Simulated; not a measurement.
# How long does r²SCAN take for InAl2Sb2P?

The system is a crystal of composition InAl2Sb2P. A run at the r²SCAN level (12 atoms, 4×4×4 k mesh) took 2.5 min, on 1 thread of an Intel Xeon at 2.5 GHz (Skylake/Cascade Lake). Every run below took under ten minutes.

Cell: 12 atoms, space group Cmc2_1, edges of 7.439, 7.439 and 7.117 Å, angles of 90°, 90° and 60.4°, 28.53 Å³ per atom. Single points with forces and stress, run with an electronic-structure code. Settings: a 4×4×4 k mesh; no spin polarisation. Each one ran with 1 thread of an Intel Xeon at 2.5 GHz (Skylake/Cascade Lake).

| Method | Basis | Gap (eV) | Pressure (GPa) | Largest force (eV/Å) | Wall time | Notes |
| --- | --- | --- | --- | --- | --- | --- |
| PBE | PAW, 420 eV | 1.03 | 0.0 | 0.007 | 9.7 min | also bands on a path, DOS, populations and fields on a grid |
| r²SCAN | PAW, 500 eV | 1.42 | −1.3 | 0.045 | 2.5 min |  |

No ratio is drawn from the two times, since the runs differ in settings.

The r²SCAN run was launched with `dft run input.yaml --threads 1 --pin off --max-ram 2560MiB --backend cpu --events-out ev --progress --plain --runs-dir out`.

Times are wall-clock times, each measured once on a host shared with other jobs, which makes it rough. The program was a development build of December 2026, and later builds may differ in speed. Gaps are read on the k mesh, which can miss the band edges. Results belong to these settings; their convergence is not shown here.
